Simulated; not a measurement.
# CH7BSiSn: results and run times by method

CH7BSiSn has 11 atoms, and is taken here as neutral and with spin multiplicity 1. A run at the r²SCAN-D4/def2-SVP level (107 basis functions) finished in 1.8 s, on 2 threads of an Arm Neoverse V2. Every run below took under ten seconds.

Neighbour distances include: Sn–Si 2.60 Å, Si–C 1.97 Å, B–C 1.52 Å, Sn–H 1.80 Å. Single points, run with an electronic-structure code. Each run used 2 threads of an Arm Neoverse V2.

| Method | Basis | Energy (hartree) | Wall time | Notes |
| --- | --- | --- | --- | --- |
| r²SCAN-D4 | def2-SVP (107 functions) | −570.77952 | 1.8 s | no search from other starts; core potential |
| HF | STO-3G (53 functions) | −6314.70422 | 0.36 s |  |

No cost ratio is given, since the runs differ in settings.

The r²SCAN-D4/def2-SVP run was launched with `dft run input.yaml --threads 2 --pin off --max-ram 4350MiB --events-out events.jsonl --progress --plain --runs-dir runs`.

Each time is the wall time of a single run on a shared host, where other jobs can slow it. The program was a development build of December 2026, and later builds may differ in speed. Unless noted, its times include a search for a lower state from other starts. The results hold for the settings shown, and need not be converged.
